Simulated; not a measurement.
# What r²SCAN and CCSD(T) cost for C2H2FNa

C2H2FNa has 6 atoms, and is taken here as neutral and with spin multiplicity 1. A run at the CCSD(T)/def2-TZVPP level (153 basis functions) needed 35 s, on 2 threads of an Arm Neoverse V1. Every run below took under a minute.

Neighbour distances include: Na–F 1.95 Å, Na–C 2.16 Å, C–F 1.50 Å, C–C 1.32 Å. Single points, run with an electronic-structure code. Hardware for each run: 2 threads of an Arm Neoverse V1.

| Method | Basis | Energy (hartree) | Wall time | Notes |
| --- | --- | --- | --- | --- |
| r²SCAN-D4 | def2-SVP (67 functions) | −339.17320 | 1.1 s | no search from other starts |
| HF | STO-3G (26 functions) | −333.78534 | 0.10 s |  |

No ratio is drawn from the two times, since the runs differ in settings.

Another geometry was used too. Neighbour distances include: Na–F 2.22 Å, Na–C 2.23 Å, C–F 1.49 Å, C–C 1.32 Å. Single point, computed with an electronic-structure code. Settings: def2-TZVPP (153 functions). CCSD(T) (4 frozen orbitals) took 35 s on 2 threads of an Arm Neoverse V1. Result: energy −338.99764 hartree, correlation energy −0.79284 hartree.

The CCSD(T)/def2-TZVPP run was launched with `dft run input.yaml --threads 2 --pin off --max-ram 4350MiB --events-out events.jsonl --progress --plain --runs-dir runs`.

Each time is the wall time of a single run on a shared host, where other jobs can slow it. The times of the program are those of a development build of December 2026. Unless noted, its times include a search for a lower state from other starts. Results belong to these settings; their convergence is not shown here.
